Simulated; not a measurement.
# The cost of calculations on BH4OF

BH4OF has 7 atoms, and is taken here as neutral and with spin multiplicity 1. A run at the CCSD(T)/def2-TZVPP level (149 basis functions) took 7.5 s, on 2 threads of an Intel Xeon 6975P-C (Granite Rapids). Every run below took under ten seconds.

Neighbour distances: B–O 1.36 Å, F–H 0.94 Å, O–H 0.96 Å, B–H 1.19 to 1.20 Å. No bond of normal length joins BH3O and HF, which come within 1.72 Å. Single points, run with an electronic-structure code. Each one ran with 2 threads of an Intel Xeon 6975P-C (Granite Rapids).

| Method | Basis | Energy (hartree) | Correlation energy (hartree) | HOMO–LUMO gap (eV) | Wall time | Notes |
| --- | --- | --- | --- | --- | --- | --- |
| LDA | def2-TZVPP (149 functions) | −200.95157 | – | – | 0.55 s |  |
| PBE-D4 | def2-TZVPP (149 functions) | −202.22638 | – | – | 0.85 s |  |
| B97M-V | def2-TZVPP (149 functions) | −202.39593 | – | – | 2.0 s |  |
| r²SCAN-D4 | def2-TZVPP (149 functions) | −202.34992 | – | – | 1.1 s |  |
| B3LYP-D4 | def2-TZVPP (149 functions) | −202.46858 | – | – | 0.85 s |  |
| PBE0-D4 | def2-TZVPP (149 functions) | −202.23557 | – | 8.61 | 0.85 s |  |
| ωB97M-V | def2-TZVPP (149 functions) | −202.37896 | – | – | 2.0 s |  |
| PBE-QIDH | def2-TZVPP (149 functions) | −202.21241 | – | – | 1.6 s | 3 frozen orbitals |
| MP2 | def2-QZVPP (291 functions) | −202.13315 | −0.67603 | – | 4.6 s | 3 frozen orbitals |
| RPA@PBE | def2-TZVPP (149 functions) | −202.40116 | −0.98539 | – | 1.4 s | 3 frozen orbitals |
| CCSD(T) | def2-TZVPP (149 functions) | −202.10760 | −0.66044 | – | 7.5 s | 3 frozen orbitals |

At the same numerical settings on the same kind of machine, PBE-QIDH/def2-TZVPP took about 0.79 times as long as B97M-V/def2-TZVPP, RPA@PBE/def2-TZVPP about 0.71 times and CCSD(T)/def2-TZVPP about 3.8 times. A ratio under one can come from fewer iterations or a quieter host. No ratio to B97M-V/def2-TZVPP is drawn for B3LYP-D4/def2-TZVPP, PBE0-D4/def2-TZVPP or MP2/def2-QZVPP, because of different settings or a very short run.

The CCSD(T)/def2-TZVPP run was launched with `dft run in.yaml --threads 2 --pin off --events-out ev --progress --plain --max-ram 4352MiB`.

Each time is the wall time of a single run on a host shared with other jobs, which makes it rough. The program was a development build of December 2026, and later builds may differ in speed. Unless noted, its times include a search for a lower state from other starts. Results belong to these settings; their convergence is not shown here.
